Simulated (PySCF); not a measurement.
How long does B3LYP take for C3H8BGa?

C3H8BGa (SMILES B[CH2][GaH][CH]=C) has 13 atoms, and is taken here as neutral and with spin multiplicity 1. An NMR calculation at the B3LYP/pcSseg-1 level (149 basis functions) finished in 14 s in PySCF, on 1 thread of an Arm Neoverse V1. Every run below took under a minute.

Neighbour distances include: Ga–C 1.95 to 2.02 Å, C–C 1.34 Å, B–C 1.52 Å, Ga–H 1.57 Å. NMR calculations, computed with PySCF 2.14.0 (with in-house routines). Settings: pcSseg-1 (149 functions); density fitting. Each run used 1 thread of an Arm Neoverse V1.

Method  Mean C shielding (ppm)  Mean H shielding (ppm)  HOMO–LUMO gap (eV)  Wall time
BLYP    51.2                    25.26                   3.88                22 s
PBE     56.1                    24.94                   3.93                22 s
B3LYP   56.0                    25.40                   5.46                14 s
B97-2   65.1                    25.43                   5.67                14 s
PBE0    62.0                    25.19                   5.92                14 s

On like hardware and at like settings, PBE0 took about 0.64 times as long as PBE. A ratio under one can come from fewer iterations or a quieter host.

Times are wall-clock times, each measured once on a host shared with other jobs, which makes it rough. Results belong to these settings; their convergence is not shown here.
